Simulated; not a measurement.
# Timings for CH6BFGe: HF and r²SCAN

CH6BFGe (SMILES [CH3][GeH+][BH2-]F) has 10 atoms, and is taken here as neutral and with spin multiplicity 1. A run at the r²SCAN-D4/def2-SVP level (104 basis functions) finished in 5.4 s, on 2 threads of an Intel Xeon at 2.5 GHz (Skylake/Cascade Lake).

Neighbour distances include: Ge–C 2.01 Å, B–Ge 2.37 Å, B–F 1.35 Å, Ge–H 1.65 Å. Single points, computed with an electronic-structure code. Each run used 2 threads of an Intel Xeon at 2.5 GHz (Skylake/Cascade Lake).
- r²SCAN-D4 (def2-SVP, 104 functions; no search from other starts): 5.4 s; energy −2242.91287 hartree
- HF (STO-3G, 39 functions): 1.4 s; energy −2215.02505 hartree

No cost ratio is given, since the runs differ in settings.

The r²SCAN-D4/def2-SVP run was launched with `dft run input.yaml --threads 2 --pin off --max-ram 4350MiB --events-out events.jsonl --progress --plain --runs-dir runs`.

Each time is the wall time of a single run on a shared host, where other jobs can slow it. The times of the program are those of a development build of December 2026. Unless noted, its times include a search for a lower state from other starts. The results hold for the settings shown, and need not be converged.
